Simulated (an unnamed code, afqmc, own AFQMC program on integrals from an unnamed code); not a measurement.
# The cost of calculations on BGeH3

BGeH3 has 5 atoms, and is taken here with a charge of +1 and with spin multiplicity 4, which need not be its ground state. A run at the CCSD(T)/def2-QZVPP level (236 basis functions) took 8.0 s in the unnamed code, on one NVIDIA H100 GPU and 1 thread of an AMD EPYC 7R13 (Zen 3).

Neighbour distances: B–Ge 1.95 Å, Ge–H 1.53 to 1.54 Å, B–H 1.19 Å. Single points, run with the unnamed code.

| Method | Basis | Energy (hartree) | Correlation energy (hartree) | Wall time | Hardware | Notes |
| --- | --- | --- | --- | --- | --- | --- |
| PBE | cc-pVDZ (56 functions) | −2102.70881 | – | 2.5 s | 1 thread, Arm Neoverse V2 | unrestricted |
| r²SCAN | cc-pVDZ (56 functions) | −2103.04383 | – | 7.0 s | 1 thread, Arm Neoverse V2 | unrestricted |
| HF | cc-pVDZ (56 functions) | −2101.25701 | – | 1.5 s | 1 thread, Arm Neoverse V2 | unrestricted |
| B3LYP | cc-pVDZ (56 functions) | −2103.11653 | – | 2.3 s | 1 thread, Arm Neoverse V2 | unrestricted |
| PBE0 | cc-pVDZ (56 functions) | −2102.76727 | – | 2.5 s | 1 thread, Arm Neoverse V2 | unrestricted |
| ωB97M-V | cc-pVDZ (56 functions) | −2102.91685 | – | 10 s | 1 thread, Arm Neoverse V2 | unrestricted |
| PBE-QIDH | cc-pVDZ (56 functions) | −2102.36004 | – | 3.1 s | 1 thread, Arm Neoverse V2 | 15 frozen orbitals; unrestricted |
| MP2 | cc-pVDZ (56 functions) | −2101.38113 | −0.12412 | 4.5 s | 1 thread, Arm Neoverse V2 | 15 frozen orbitals; unrestricted; also forces |
| RPA@PBE | cc-pVDZ (56 functions) | −2101.52604 | −0.30329 | 4.0 s | 1 thread, Arm Neoverse V2 | 15 frozen orbitals; unrestricted |
| MRCISD+Q(9,7) | STO-3G (26 functions) | −2077.47869 | – | 2.4 s | 1 thread, Arm Neoverse V2 | frozen core; restricted open-shell |
| CCSD(T) | cc-pVDZ (56 functions) | −2101.42490 | −0.16789 | 6.0 s | 1 thread, Arm Neoverse V2 | 15 frozen orbitals; unrestricted |
| CCSD(T) | def2-QZVPP (236 functions) | −2101.54550 | −0.20229 | 8.0 s | 1 × NVIDIA H100 + 1 thread, AMD EPYC 7R13 (Zen 3) | 15 frozen orbitals; unrestricted |
| CCSDT(Q) | cc-pVDZ (56 functions) | −2101.42682 | −0.16981 | 24 s | 1 thread, Arm Neoverse V2 | 15 frozen orbitals; unrestricted |

No ratio to PBE/cc-pVDZ is drawn for the higher levels, because of different hardware or settings or searches for a lower state. CCSDT(Q)/cc-pVDZ lies 1.92 millihartree below CCSD(T)/cc-pVDZ.

The geometry is the same as above. Single point, computed with afqmc (an in-house AFQMC program). Settings: cc-pVDZ (56 functions); unrestricted; 9 correlated electrons; integrals made beforehand. AFQMC/CISD (phaseless, with the CISD trial state; statistical error 0.09 millihartree) result: energy −2101.42577 hartree.

The CCSD(T)/def2-QZVPP run was launched with `dft run in.yaml --threads 1 --pin off --events-out ev --progress --plain --max-ram 16896MiB --backend cuda --devices 0, --max-vram 18GiB`.

Times are wall-clock times, each measured once on a host shared with other jobs, which makes it rough. Other jobs may have used the GPU too. The times of the unnamed code are those of a development build of December 2026. Unless noted, its times include a search for a lower state from other starts. Results belong to these settings; their convergence is not shown here.
